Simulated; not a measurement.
Timings for BSnNH5: PBE, CCSD(T) and more

BSnNH5 has 8 atoms, and is taken here with a charge of +1 and with spin multiplicity 1. A run at the CCSD(T)/def2-TZVPP level (182 basis functions) finished in 60 s, on 2 threads of an Arm Neoverse V2. Every run below took under five minutes.

Neighbour distances include: B–Sn 2.60 Å, B–N 1.40 Å, Sn–H 1.76 Å, N–H 1.01 Å. Single points, computed with an electronic-structure code. Settings: def2-TZVPP (182 functions); core potential. Each one ran with 2 threads of an Arm Neoverse V2.

Method     Energy (hartree)  Correlation energy (hartree)  HOMO–LUMO gap (eV)  Wall time  Notes
PBE-D4     −296.58485        –                             –                   1.9 s
r²SCAN-D4  −296.72536        –                             –                   3.9 s
B3LYP-D4   −296.79331        –                             –                   2.9 s
PBE0-D4    −296.60218        –                             4.70                2.5 s
ωB97M-V    −296.60352        –                             –                   9.5 s
CCSD(T)    −295.87426        −0.66689                      –                   60 s       6 frozen orbitals

On like hardware and at like settings, r²SCAN-D4 took about 2.0 times as long as PBE-D4, ωB97M-V about 4.9 times and CCSD(T) about 31 times.

The CCSD(T) run was launched with:
    dft run in.yaml --threads 2 --pin off --events-out ev --progress --plain --max-ram 4352MiB

Each time is the wall time of a single run on a host shared with other jobs, which makes it rough. The times of the program are those of a development build of December 2026. Unless noted, its times include a search for a lower state from other starts. The results hold for the settings shown, and need not be converged.
